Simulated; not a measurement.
# Ga46SnN48: results and run times by method

The system is a supercell of composition Ga46SnN48 with a charge of −2 per cell. A run at the HSE06 level (95 atoms, 1×1×1 shifted k mesh) needed 29 s, on one NVIDIA H100 GPU and 4 threads of an AMD EPYC 7R13 (Zen 3). Every run below took under a minute.

Cell: 95 atoms, edges of 11.150, 11.150 and 10.487 Å, angles of 90°, 90° and 120°, 11.88 Å³ per atom. Single points with forces, computed with an electronic-structure code. Settings: a 1×1×1 shifted k mesh; no spin polarisation. Each run used one NVIDIA H100 GPU and 4 threads of an AMD EPYC 7R13 (Zen 3).
- r²SCAN (plane waves to 500 eV with PAW (an earlier set)): 3.2 s; gap 2.43 eV, largest force 0.249 eV/Å
- HSE06 (plane waves to 420 eV with PAW (an earlier set)): 29 s; gap 3.27 eV, largest force 0.490 eV/Å

No cost ratio is given, since the runs differ in settings.

Times are wall-clock times, each measured once on a shared host, where other jobs can slow it. Other jobs may have used the GPU too. The program was a development build of December 2026, and later builds may differ in speed. Gaps lie between the cell's highest filled and lowest empty level on the k mesh. The results hold for the settings shown, and need not be converged.
